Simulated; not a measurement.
# NSO at 3 levels of theory: results, times and hardware

NSO (SMILES O=N[S-]) has 3 atoms, and is taken here with a charge of −1 and with spin multiplicity 1. A run at the CCSD(T)/def2-TZVPPD level (128 basis functions) needed 4.5 s, on 2 threads of an Arm Neoverse V2.

Neighbour distances: N–S 1.73 Å, N–O 1.23 Å. Single points, computed with an electronic-structure code. Each one ran with 2 threads of an Arm Neoverse V2.

| Method | Basis | Energy (hartree) | Correlation energy (hartree) | HOMO–LUMO gap (eV) | Wall time | Notes |
| --- | --- | --- | --- | --- | --- | --- |
| PBE0 | def2-TZVPD (123 functions) | −527.93256 | – | 3.97 | 1.0 s | also forces |
| CCSD(T) | def2-TZVPPD (128 functions) | −527.51108 | −0.66963 | – | 4.5 s | 7 frozen orbitals |

No ratio is drawn from the two times, since the runs differ in settings.

Another geometry was used too. Neighbour distances: N–S 1.63 Å, N–O 1.25 Å. Single point, run with an electronic-structure code. Settings: def2-SVPD (70 functions); no search from other starts. r²SCAN-D4 took 0.66 s on 2 threads of an Arm Neoverse V2. Result: energy −527.84153 hartree.

The CCSD(T)/def2-TZVPPD run was launched with `dft run input.yaml --threads 2 --pin off --max-ram 4350MiB --events-out events.jsonl --progress --plain --runs-dir runs`.

Times are wall-clock times, each measured once on a shared host, where other jobs can slow it. The program was a development build of December 2026, and later builds may differ in speed. Unless noted, its times include a search for a lower state from other starts. Results belong to these settings; their convergence is not shown here.
